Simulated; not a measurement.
# The cost of calculations on BNH8

The system is a crystal of composition BNH8. A run at the HSE06 level (20 atoms, 2×4×4 k mesh) needed 20 s, on one NVIDIA H100 GPU and 2 threads of an AMD EPYC 7R13 (Zen 3).

Cell: 20 atoms, space group Pma2, edges of 8.290, 4.041 and 3.991 Å, angles of 90°, 6.68 Å³ per atom. Single points with forces, stress and bands on a path, computed with an electronic-structure code. Settings: no spin polarisation. Hardware for each run: one NVIDIA H100 GPU and 2 threads of an AMD EPYC 7R13 (Zen 3).
- PBE (plane waves to 420 eV with PAW; 4×6×6 mesh; also fields on a grid): 4.9 s; gap 5.65 eV, pressure 2.7 GPa, largest force 0.318 eV/Å
- r²SCAN (plane waves to 500 eV with PAW; 4×6×6 mesh): 3.5 s; gap 6.14 eV, pressure 0.3 GPa, largest force 0.046 eV/Å
- HSE06 (plane waves to 420 eV with PAW; 2×4×4 mesh; also fields on a grid): 20 s; gap 6.96 eV, pressure 0.7 GPa, largest force 0.088 eV/Å
- PBE0 (plane waves to 420 eV with PAW; 2×4×4 mesh): 38 s; gap 7.71 eV, pressure 0.7 GPa, largest force 0.087 eV/Å

No ratio to PBE is drawn for r²SCAN, HSE06 or PBE0, since the runs differ in settings.

Starting cell: 20 atoms, space group Pma2, edges of 8.238, 4.085 and 4.015 Å, angles of 90°, 6.76 Å³ per atom. Relaxation of cell and atoms, run with an electronic-structure code. Settings: plane waves to 500 eV with PAW; a 4×6×6 k mesh; no spin polarisation. r²SCAN+rVV10 took 31 s on one NVIDIA H100 GPU and 2 threads of an AMD EPYC 7R13 (Zen 3). Result: relaxed volume 6.68 Å³/atom, gap 6.07 eV.

Times are wall-clock times, each measured once on a host shared with other jobs, which makes it rough. Other jobs may have used the GPU too. The program was a development build of December 2026, and later builds may differ in speed. Gaps are read on the k mesh, which can miss the band edges. The results hold for the settings shown, and need not be converged.
